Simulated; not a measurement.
# C5H3BF4: results and run times by method

C5H3BF4 (SMILES FC1=CC=C(C(F)(F)F)B1) has 13 atoms, and is taken here as neutral and with spin multiplicity 1. A run at the r²SCAN-D4/def2-SVP level (155 basis functions) finished in 4.8 s, on 2 threads of an Arm Neoverse V1. Every run below took under ten seconds.

Neighbour distances include: C–F 1.34 to 1.35 Å, C–C 1.34 to 1.49 Å, B–C 1.57 to 1.59 Å, C–H 1.08 Å. Single points, computed with an electronic-structure code. Each run used 2 threads of an Arm Neoverse V1.

| Method | Basis | Energy (hartree) | HOMO–LUMO gap (eV) | Wall time | Notes |
| --- | --- | --- | --- | --- | --- |
| r²SCAN-D4 | def2-SVP (155 functions) | −615.74008 | 1.65 | 4.8 s | no search from other starts |
| HF | STO-3G (53 functions) | −605.24052 | – | 0.42 s |  |

No cost ratio is given, since the runs differ in settings.

The r²SCAN-D4/def2-SVP run was launched with `dft run input.yaml --threads 2 --pin off --max-ram 5220MiB --events-out events.jsonl --progress --plain --runs-dir runs`.

Each time is the wall time of a single run on a shared host, where other jobs can slow it. The program was a development build of December 2026, and later builds may differ in speed. Unless noted, its times include a search for a lower state from other starts. Results belong to these settings; their convergence is not shown here.
